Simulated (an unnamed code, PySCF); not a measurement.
# C4H8NP at 5 levels of theory: results, times and hardware

C4H8NP (SMILES CCN(C)C#P) has 14 atoms, and is taken here as neutral and with spin multiplicity 1. A run at the CCSD(T)/def2-SVP level (128 basis functions) finished in 33 s in the unnamed code, on 2 threads of an Intel Xeon at 2.7 GHz.

Neighbour distances: C–P 1.56 Å, C–N 1.31 to 1.45 Å, C–C 1.52 Å, C–H 1.09 to 1.10 Å. NMR calculations with field gradients and a triplet excitation, run with PySCF 2.14.0 (with in-house routines). Settings: density fitting. Hardware for each run: 1 thread of an Arm Neoverse V2.

| Method | Basis | Mean C shielding (ppm) | Mean H shielding (ppm) | HOMO–LUMO gap (eV) | Notes |
| --- | --- | --- | --- | --- | --- |
| LDA | ANO-RCC-VDZP (128 functions) | 121.7 | 28.94 | 2.98 | also fields on a grid |
| PBE0 | pcSseg-1 (149 functions) | 119.4 | 29.34 | 4.97 |  |

Another geometry was used too. Neighbour distances: C–P 1.57 Å, C–N 1.32 to 1.47 Å, C–C 1.52 Å, C–H 1.10 to 1.11 Å. Single points, run with the unnamed code. Each one ran with 2 threads of an Intel Xeon at 2.7 GHz.

| Method | Basis | Energy (hartree) | Correlation energy (hartree) | Wall time | Notes |
| --- | --- | --- | --- | --- | --- |
| MP2 | def2-TZVPP (309 functions) | −552.37670 | −1.03144 | 24 s | 10 frozen orbitals |
| CCSD(T) | def2-SVP (128 functions) | −551.93068 | −0.93344 | 33 s | 10 frozen orbitals |

No cost ratio is given, since the runs differ in settings.

Neighbour distances: C–P 1.56 Å, C–N 1.31 to 1.45 Å, C–C 1.52 Å, C–H 1.09 to 1.10 Å. Single point, run with the unnamed code. Settings: def2-SVP (128 functions); no search from other starts. r²SCAN-D4 took 2.9 s on 2 threads of an Intel Xeon at 2.7 GHz. Result: energy −552.87856 hartree.

The CCSD(T)/def2-SVP run was launched with `dft run input.yaml --threads 2 --pin off --max-ram 4350MiB --events-out events.jsonl --progress --plain --runs-dir runs`.

Each time is the wall time of a single run on a shared host, where other jobs can slow it. The times of the unnamed code are those of a development build of December 2026. Unless noted, its times include a search for a lower state from other starts. Results belong to these settings; their convergence is not shown here.
